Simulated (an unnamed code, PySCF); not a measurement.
# Timings for MoAlH3O3F6: PBE, CCSD(T) and more

MoAlH3O3F6 has 14 atoms, and is taken here as neutral and with spin multiplicity 1. A run at the CCSD(T)/def2-SVP level (175 basis functions) finished in 2.4 min in the unnamed code, on 8 threads of an AMD EPYC 7R43 (Zen 3).

Neighbour distances include: Mo–Al 3.18 Å, Mo–F 1.82 to 2.12 Å, Mo–O 2.04 Å, Al–F 1.81 Å. The geometry comes from a search for a transition state. Single points, run with the unnamed code. Settings: core potential. Each run used 8 threads of an AMD EPYC 7R43 (Zen 3).

| Method | Basis | Energy (hartree) | Dipole (D) | Wall time | Notes |
| --- | --- | --- | --- | --- | --- |
| LDA | def2-TZVPP | −1131.50438 | 1.75 | 3.2 s | also forces |
| PBE-D4 | def2-TZVPP | −1137.14373 | 1.74 | 4.5 s | also forces |
| B97M-V | def2-TZVPP | −1137.69100 | 1.81 | 14 s | also forces |
| r²SCAN-D4 | def2-TZVPP | −1137.71353 | 1.82 | 7.9 s | also forces |
| B3LYP-D4 | def2-TZVPP | −1138.06848 | 1.88 | 10 s | also forces |
| PBE0-D4 | def2-TZVPP | −1137.06772 | 1.88 | 10 s | also forces |
| ωB97M-V | def2-TZVPP | −1137.68565 | 1.94 | 19 s | also forces |
| B2PLYP | def2-TZVPP | −1137.33871 | – | 18 s |  |
| MP2 | def2-TZVPP | −1136.00105 | – | 11 s |  |
| CCSD(T) | def2-SVP (175 functions) | −1134.15663 | – | 2.4 min |  |

On like hardware and at like settings, r²SCAN-D4/def2-TZVPP took about 1.8 times as long as PBE-D4/def2-TZVPP, and ωB97M-V/def2-TZVPP about 4.2 times. No ratio to PBE-D4/def2-TZVPP is drawn for B2PLYP/def2-TZVPP, MP2/def2-TZVPP or CCSD(T)/def2-SVP, since the runs differ in settings.

Another geometry was used too. Neighbour distances include: Mo–Al 3.11 Å, Mo–F 1.81 to 2.16 Å, Mo–O 1.88 Å, Al–F 1.82 Å. The geometry comes from a search for a transition state. Single points, run with PySCF 2.14.0. Settings: def2-TZVPP (419 functions); density fitting; core potential. Hardware for each run: 4 threads of an Intel Xeon 6975P-C (Granite Rapids).

| Method | Energy (hartree) | HOMO–LUMO gap (eV) | Dipole (D) | Notes |
| --- | --- | --- | --- | --- |
| PBE-D4 | −1137.12169 | 1.27 | 0.60 |  |
| r²SCAN-D4 | −1137.68627 | 1.44 | 0.67 |  |
| PBE0-D4 | −1137.03997 | 3.35 | 0.78 |  |
| PBE-QIDH | −1136.76259 | – | – | 14 frozen orbitals |

The CCSD(T)/def2-SVP run was launched with `dft run input.yaml --threads 8 --pin off --max-ram 18432MiB --backend cpu --events-out ev --progress --plain --runs-dir out`.

Times are wall-clock times, each measured once on a shared host, where other jobs can slow it. The times of the unnamed code are those of a development build of December 2026. Unless noted, its times include a search for a lower state from other starts. The results hold for the settings shown, and need not be converged.
